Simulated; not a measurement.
The cost of calculations on CsPbI3

The system is a periodic cell of composition CsPbI3. A run at the HSE06 level (40 atoms, 1×1×1 k mesh) finished in 67 s, on one NVIDIA H100 GPU and 2 threads of an AMD EPYC 7R13 (Zen 3). Every run below took under five minutes.

Cell: 40 atoms, space group Pm-3m, edges of 12.510 Å, angles of 90°, 48.95 Å³ per atom. Single points with forces, populations and analysis of states, computed with an electronic-structure code. Settings: a 1×1×1 k mesh; no spin polarisation.

Method  Basis        Gap (eV)  Wall time  Hardware                                            Notes
PBEsol  PAW, 420 eV  1.12      65 s       2 threads, AMD EPYC 7R13 (Zen 3)                    also stress and fields on a grid
r²SCAN  PAW, 500 eV  1.56      1.7 min    2 threads, AMD EPYC 7R13 (Zen 3)
HSE06   PAW, 420 eV  1.83      67 s       1 × NVIDIA H100 + 2 threads, AMD EPYC 7R13 (Zen 3)  also fields on a grid

No ratio to PBEsol is drawn for r²SCAN or HSE06, since the runs differ in hardware or settings. From PBEsol to HSE06 the gap goes from 1.12 to 1.83 eV.

The HSE06 run was launched with:
    dft run in.yaml --threads 2 --pin off --max-ram 19000MiB --runs-dir r --events-out ev --progress --plain --backend cuda --devices 0, --max-vram 18GiB

Each time is the wall time of a single run on a shared host, where other jobs can slow it. Other jobs may have used the GPU too. The program was a development build of December 2026, and later builds may differ in speed. Gaps are read on the k mesh, which can miss the band edges. Results belong to these settings; their convergence is not shown here.
